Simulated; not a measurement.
# CH8O2Si3: results and run times by method

CH8O2Si3 has 14 atoms, and is taken here as neutral and with spin multiplicity 1. A geometry optimisation at the PBE0/STO-3G level (50 basis functions) needed 97 s, on 1 thread of an AMD EPYC 7571. Every run below took under five minutes.

Neighbour distances at the start include: Si–Si 2.29 to 2.51 Å, Si–O 1.61 to 1.64 Å, C–O 1.36 Å, Si–H 1.47 to 1.50 Å. Geometry optimisations, run with an electronic-structure code. Settings: STO-3G (50 functions).
- PBE-D4: 61 s on 1 thread of an Arm Neoverse V1; energy −1048.58124 hartree, dipole 1.17 D
- PBE0 (no search from other starts): 97 s on 1 thread of an AMD EPYC 7571; energy −1048.73327 hartree, dipole 1.35 D

No cost ratio is given, since the runs differ in hardware and settings.

The PBE0 run was launched with `dft run input.yaml --threads 1 --pin off --max-ram 2048MiB --backend cpu --events-out ev --progress --plain --runs-dir out`.

Times are wall-clock times, each measured once on a shared host, where other jobs can slow it. The program was a development build of December 2026, and later builds may differ in speed. Unless noted, its times include a search for a lower state from other starts. Results belong to these settings; their convergence is not shown here.
